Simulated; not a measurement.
# C20H4F8MnN5: results and run times by method

C20H4F8MnN5 has 38 atoms, and is taken here with a charge of +1 and with spin multiplicity 2. A run at the B2PLYP/def2-SVP level (513 basis functions) needed 13 s, on one NVIDIA H100 GPU and 2 threads of an AMD EPYC 7R13 (Zen 3), building on an earlier run. Every run below took under a minute.

Neighbour distances include: Mn–N 1.49 to 2.03 Å, C–F 1.33 Å, C–N 1.38 Å, C–C 1.37 to 1.45 Å. Single points, computed with an electronic-structure code. Settings: def2-SVP (513 functions); unrestricted; no search from other starts; density fitting. Hardware for each run: one NVIDIA H100 GPU and 2 threads of an AMD EPYC 7R13 (Zen 3).

| Method | Energy (hartree) | Wall time | Notes |
| --- | --- | --- | --- |
| PBE-D4 | −2984.22906 | 9.0 s | started from an earlier run |
| revPBE-D4 | −2985.90105 | 9.0 s | started from an earlier run |
| r²SCAN-D4 | −2985.39175 | 14 s | started from an earlier run |
| PBE0-D4 | −2984.14488 | 11 s |  |
| r²SCANh-D4 | −2985.23767 | 17 s | started from an earlier run |
| B2PLYP | −2984.34024 | 13 s | 38 frozen orbitals; started from an earlier run |

No ratio to PBE-D4 is drawn for the higher levels, because of different settings or a start from an earlier run. ⟨S²⟩ of the unrestricted determinant reaches 1.84, against 0.75 for a pure spin state.

The B2PLYP run was launched with `dft run in.yaml --threads 2 --pin off --events-out ev --progress --plain --max-ram 20480MiB --backend cuda --devices 0, --max-vram 18GiB`.

Times are wall-clock times, each measured once on a host shared with other jobs, which makes it rough. Other jobs may have used the GPU too. The times of the program are those of a development build of December 2026. Results belong to these settings; their convergence is not shown here.
